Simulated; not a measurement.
# The cost of calculations on InGaNHF

InGaNHF (SMILES [F][Ga+][NH][In]) has 5 atoms, and is taken here with a charge of +1 and with spin multiplicity 1. A run at the CCSD(T)/def2-SVP level (91 basis functions) needed 20 s, on 1 thread of an Intel Xeon at 2.5 GHz (Skylake/Cascade Lake). Every run below took under a minute.

Neighbour distances: In–N 2.34 Å, Ga–F 1.71 Å, Ga–N 1.75 Å, N–H 1.03 Å. Single points, run with an electronic-structure code. Settings: core potential. Each run used 1 thread of an Intel Xeon at 2.5 GHz (Skylake/Cascade Lake).

| Method | Basis | Energy (hartree) | Correlation energy (hartree) | HOMO–LUMO gap (eV) | Wall time | Notes |
| --- | --- | --- | --- | --- | --- | --- |
| PBE0 | def2-TZVPD (196 functions) | −2269.65762 | – | 5.05 | 26 s | also forces |
| MP2 | def2-TZVPP (174 functions) | −2267.76493 | −0.93282 | – | 17 s | 15 frozen orbitals |
| CCSD(T) | def2-SVP (91 functions) | −2267.02461 | −0.64316 | – | 20 s | 15 frozen orbitals |

No ratio to PBE0/def2-TZVPD is drawn for MP2/def2-TZVPP or CCSD(T)/def2-SVP, since the runs differ in settings.

Another geometry was used too. Neighbour distances: In–N 2.52 Å, Ga–F 1.73 Å, Ga–N 1.81 Å, N–H 1.02 Å. Single point, computed with an electronic-structure code. Settings: def2-SVP (91 functions); no search from other starts; core potential. r²SCAN-D4 took 4.5 s on 1 thread of an Intel Xeon at 2.5 GHz (Skylake/Cascade Lake). Result: energy −2269.60576 hartree, HOMO–LUMO gap 2.99 eV.

The CCSD(T)/def2-SVP run was launched with `dft run input.yaml --threads 1 --pin off --max-ram 2610MiB --events-out events.jsonl --progress --plain --runs-dir runs`.

Times are wall-clock times, each measured once on a host shared with other jobs, which makes it rough. The program was a development build of December 2026, and later builds may differ in speed. Unless noted, its times include a search for a lower state from other starts. Results belong to these settings; their convergence is not shown here.
